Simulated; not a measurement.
# BGeNH5OF at 8 levels of theory: results, times and hardware

BGeNH5OF (SMILES OB(F)[NH][GeH3]) has 10 atoms, and is taken here as neutral and with spin multiplicity 1. A run at the CCSD(T)/def2-TZVPP level (242 basis functions) needed 3.5 min, on 4 threads of an Arm Neoverse V2. Every run below took under five minutes.

Neighbour distances include: Ge–N 1.85 Å, B–F 1.35 Å, B–O 1.37 Å, B–N 1.40 Å. Single points, computed with an electronic-structure code. Each run used 4 threads of an Arm Neoverse V2.

| Method | Basis | Energy (hartree) | Correlation energy (hartree) | HOMO–LUMO gap (eV) | Dipole (D) | Wall time | Notes |
| --- | --- | --- | --- | --- | --- | --- | --- |
| PBE-D4 | def2-TZVPP (242 functions) | −2334.36064 | – | 5.90 | 0.35 | 2.5 s | also forces |
| r²SCAN-D4 | def2-TZVPP (242 functions) | −2334.82889 | – | 6.69 | 0.35 | 4.7 s | also forces |
| PBE0-D4 | def2-TZVPP (242 functions) | −2334.42767 | – | 8.13 | – | 3.0 s |  |
| ωB97M-V | def2-TZVPP (242 functions) | −2334.76309 | – | 11.91 | 0.38 | 12 s | also forces |
| ωB97X-V | def2-TZVPP (242 functions) | −2334.68859 | – | 12.43 | – | 8.0 s |  |
| B2PLYP | def2-TZVPP (242 functions) | −2334.42554 | – | – | – | 5.5 s | 13 frozen orbitals |
| MP2 | def2-QZVPP (467 functions) | −2333.44237 | −1.38062 | – | – | 21 s | 13 frozen orbitals |
| CCSD(T) | def2-TZVPP (242 functions) | −2333.11763 | −1.11010 | – | – | 3.5 min | 13 frozen orbitals |

At the same numerical settings on the same kind of machine, r²SCAN-D4/def2-TZVPP took about 1.9 times as long as PBE-D4/def2-TZVPP, and ωB97M-V/def2-TZVPP about 4.7 times. No ratio to PBE-D4/def2-TZVPP is drawn for the other higher levels, since the runs differ in settings.

The CCSD(T)/def2-TZVPP run was launched with `dft run in.yaml --threads 4 --pin off --events-out ev --progress --plain --max-ram 10444MiB`.

Each time is the wall time of a single run on a shared host, where other jobs can slow it. The program was a development build of December 2026, and later builds may differ in speed. Unless noted, its times include a search for a lower state from other starts. The results hold for the settings shown, and need not be converged.
